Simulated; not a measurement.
How long does CCSD(T) take for Al2H2ClF?

Al2H2ClF has 6 atoms, and is taken here as neutral and with spin multiplicity 1. A run at the CCSD(T)/def2-TZVPP level (185 basis functions) finished in 30 s, on 2 threads of an Arm Neoverse V2. Every run below took under a minute.

Neighbour distances: Al–Al 2.79 Å, Al–F 1.68 Å, Cl–H 1.28 Å, Al–H 1.61 Å. No bond of normal length joins Al2HF and HCl, which come within 2.88 Å. Single points, run with an electronic-structure code. Settings: def2-TZVPP (185 functions). Each run used 2 threads of an Arm Neoverse V2.

Method     Energy (hartree)  Correlation energy (hartree)  HOMO–LUMO gap (eV)  Wall time  Notes
PBE-D4     −1045.65279       –                             –                   1.7 s
r²SCAN-D4  −1046.07032       –                             –                   3.6 s
B3LYP-D4   −1046.27784       –                             –                   2.1 s
PBE0-D4    −1045.73066       –                             2.67                2.4 s
ωB97M-V    −1046.12232       –                             –                   7.5 s
CCSD(T)    −1044.69427       −0.65388                      –                   30 s       16 frozen orbitals

At the same numerical settings on the same kind of machine, r²SCAN-D4 took about 2.1 times as long as PBE-D4, ωB97M-V about 4.4 times and CCSD(T) about 18 times.

The CCSD(T) run was launched with:
    dft run in.yaml --threads 2 --pin off --events-out ev --progress --plain --max-ram 4352MiB

Each time is the wall time of a single run on a shared host, where other jobs can slow it. The program was a development build of December 2026, and later builds may differ in speed. Unless noted, its times include a search for a lower state from other starts. The results hold for the settings shown, and need not be converged.
